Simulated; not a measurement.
# C4H4ClFN2 at 2 levels of theory: results, times and hardware

C4H4ClFN2 (SMILES Cn1nc(Cl)cc1F) has 12 atoms, and is taken here as neutral and with spin multiplicity 1. A run at the r²SCAN-D4/def2-SVP level (136 basis functions) needed 1.6 s, on 4 threads of an Arm Neoverse V1.

Neighbour distances include: C–Cl 1.69 Å, C–F 1.33 Å, N–N 1.33 Å, C–N 1.32 to 1.44 Å. Single points, computed with an electronic-structure code. Each one ran with 4 threads of an Arm Neoverse V1.

| Method | Basis | Energy (hartree) | Wall time | Notes |
| --- | --- | --- | --- | --- |
| r²SCAN-D4 | def2-SVP (136 functions) | −823.71330 | 1.6 s | no search from other starts |
| HF | STO-3G (48 functions) | −812.00919 | 0.20 s |  |

No cost ratio is given, since the runs differ in settings.

The r²SCAN-D4/def2-SVP run was launched with `dft run input.yaml --threads 4 --pin off --max-ram 7830MiB --events-out events.jsonl --progress --plain --runs-dir runs`.

Times are wall-clock times, each measured once on a shared host, where other jobs can slow it. The times of the program are those of a development build of December 2026. Unless noted, its times include a search for a lower state from other starts. The results hold for the settings shown, and need not be converged.
